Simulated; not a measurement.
# CHBrSi at 3 levels of theory: results, times and hardware

CHBrSi (SMILES [Si]=CBr) has 4 atoms, and is taken here as neutral and with spin multiplicity 3, which need not be its ground state. A run at the CCSD(T)/def2-TZVPP level (135 basis functions) took 1.9 min, on 2 threads of an Arm Neoverse N1. Every run below took under five minutes.

Neighbour distances: C–Br 1.95 Å, Si–C 1.86 Å, C–H 1.09 Å. Single points, computed with an electronic-structure code. Settings: unrestricted. Each run used 2 threads of an Arm Neoverse N1.

| Method | Basis | Energy (hartree) | Wall time | Notes |
| --- | --- | --- | --- | --- |
| r²SCAN-D4 | def2-SVP (69 functions) | −2901.72672 | 3.6 s | no search from other starts |
| HF | STO-3G (33 functions) | −2868.12349 | 0.81 s |  |

No cost ratio is given, since the runs differ in settings.

Another geometry was used too. Neighbour distances: C–Br 1.90 Å, Si–C 1.85 Å, C–H 1.09 Å. Single point, computed with an electronic-structure code. Settings: def2-TZVPP (135 functions); unrestricted. CCSD(T) (15 frozen orbitals) took 1.9 min on 2 threads of an Arm Neoverse N1. Result: energy −2900.25786 hartree, correlation energy −0.54321 hartree.

The CCSD(T)/def2-TZVPP run was launched with `dft run input.yaml --threads 2 --pin off --max-ram 4350MiB --events-out events.jsonl --progress --plain --runs-dir runs`.

Times are wall-clock times, each measured once on a shared host, where other jobs can slow it. The times of the program are those of a development build of December 2026. Unless noted, its times include a search for a lower state from other starts. Results belong to these settings; their convergence is not shown here.
